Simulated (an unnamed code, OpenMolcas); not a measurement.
BNH3: results and run times by method

BNH3 has 5 atoms, and is taken here as neutral and with spin multiplicity 4, which need not be its ground state. A run at the CCSD(T)/def2-QZVPP level (204 basis functions) finished in 36 s in the unnamed code, on 4 threads of an Arm Neoverse V1.

Neighbour distances: B–N 1.37 Å, N–H 1.01 Å, B–H 1.20 Å. Single points, run with the unnamed code.

Method    Basis                       Energy (hartree)  Correlation energy (hartree)  Wall time  Hardware                                            Notes
PBE       cc-pVDZ (43 functions)      −81.01412         –                             5.5 s      1 thread, Arm Neoverse V1                           unrestricted
r²SCAN    cc-pVDZ (43 functions)      −81.09102         –                             7.5 s      1 thread, Arm Neoverse V1                           unrestricted
HF        cc-pVDZ (43 functions)      −80.66422         –                             0.58 s     1 thread, Arm Neoverse V1                           unrestricted
B3LYP     cc-pVDZ (43 functions)      −81.13364         –                             1.1 s      1 thread, Arm Neoverse V1                           unrestricted
PBE0      cc-pVDZ (43 functions)      −81.03350         –                             0.99 s     1 thread, Arm Neoverse V1                           unrestricted
ωB97M-V   cc-pVDZ (43 functions)      −81.07640         –                             4.0 s      1 thread, Arm Neoverse V1                           unrestricted
PBE-QIDH  cc-pVDZ (43 functions)      −81.00005         –                             1.0 s      1 thread, Arm Neoverse V1                           2 frozen orbitals; unrestricted
MP2       cc-pVDZ (43 functions)      −80.86097         −0.20315                      0.66 s     1 thread, Arm Neoverse V1                           2 frozen orbitals; restricted open-shell; density fitting; also forces
RPA@PBE   cc-pVDZ (43 functions)      −81.01997         −0.37707                      8.5 s      1 thread, Arm Neoverse V1                           2 frozen orbitals; unrestricted
CCSD(T)   cc-pVDZ (43 functions)      −80.89674         −0.23252                      2.4 s      1 thread, Arm Neoverse V1                           2 frozen orbitals; unrestricted
CCSD(T)   def2-TZVPP (104 functions)  −80.98093         −0.28640                      14 s       1 × NVIDIA H100 + 2 threads, AMD EPYC 7R13 (Zen 3)  2 frozen orbitals; unrestricted
CCSD(T)   def2-QZVPP (204 functions)  −81.00248         −0.30348                      36 s       4 threads, Arm Neoverse V1                          2 frozen orbitals; unrestricted
CCSDT     STO-3G (13 functions)       −79.63668         −0.08039                      0.48 s     1 thread, Arm Neoverse V1                           2 frozen orbitals; restricted open-shell; no search from other starts
CCSDT(Q)  cc-pVDZ (43 functions)      −80.89765         −0.23343                      28 s       1 thread, Arm Neoverse V1                           2 frozen orbitals; unrestricted

No ratio to PBE/cc-pVDZ is drawn for the higher levels, because of different hardware or settings or searches for a lower state. CCSDT(Q)/cc-pVDZ lies 0.91 millihartree below CCSD(T)/cc-pVDZ.

Another geometry was used too. Neighbour distances: B–N 1.37 Å, N–H 1.01 to 1.02 Å, B–H 1.17 Å. Single points, run with OpenMolcas 26.06. Settings: STO-3G (13 functions). Hardware for each run: 1 thread of an Intel Xeon Platinum 8259CL (Cascade Lake).

Method  Energy (hartree)  Dipole (D)  Notes
PBE     −79.88892         4.52        unrestricted
r²SCAN  −79.97432         5.40        unrestricted
HF      −79.56413         5.64        unrestricted
PBE0    −79.91673         5.46        unrestricted
CCSD    −79.63885         –           2 frozen orbitals; restricted open-shell

The CCSD(T)/def2-QZVPP run was launched with:
    dft run in.yaml --threads 4 --pin off --events-out ev --progress --plain --max-ram 9574MiB

Times are wall-clock times, each measured once on a host shared with other jobs, which makes it rough. Other jobs may have used the GPU too. The times of the unnamed code are those of a development build of December 2026. Unless noted, its times include a search for a lower state from other starts. Results belong to these settings; their convergence is not shown here.
